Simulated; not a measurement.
C4H6BFO at 3 levels of theory: results, times and hardware

C4H6BFO (SMILES OB(F)C12CC1C2) has 13 atoms, and is taken here as neutral and with spin multiplicity 1. A run at the CCSD(T)/def2-SVP level (128 basis functions) took 29 s, on 2 threads of an Intel Xeon at 2.7 GHz. Every run below took under a minute.

Neighbour distances include: B–F 1.34 Å, B–O 1.35 Å, C–C 1.48 to 1.51 Å, B–C 1.53 Å. Single points, run with an electronic-structure code. Hardware for each run: 2 threads of an Intel Xeon at 2.7 GHz.

Method   Basis                       Energy (hartree)  Correlation energy (hartree)  Wall time  Notes
MP2      def2-TZVPP (301 functions)  −355.38692        −1.23616                      13 s       7 frozen orbitals
CCSD(T)  def2-SVP (128 functions)    −354.80276        −1.06319                      29 s       7 frozen orbitals

No ratio is drawn from the two times, since the runs differ in settings.

Another geometry was used too. Neighbour distances include: B–F 1.34 Å, B–O 1.34 Å, C–C 1.48 to 1.51 Å, B–C 1.54 Å. Single point, run with an electronic-structure code. Settings: def2-SVP (128 functions); no search from other starts. r²SCAN-D4 took 2.5 s on 2 threads of an Intel Xeon at 2.7 GHz. Result: energy −355.55329 hartree.

The CCSD(T)/def2-SVP run was launched with:
    dft run input.yaml --threads 2 --pin off --max-ram 4350MiB --events-out events.jsonl --progress --plain --runs-dir runs

Times are wall-clock times, each measured once on a shared host, where other jobs can slow it. The times of the program are those of a development build of December 2026. Unless noted, its times include a search for a lower state from other starts. Results belong to these settings; their convergence is not shown here.
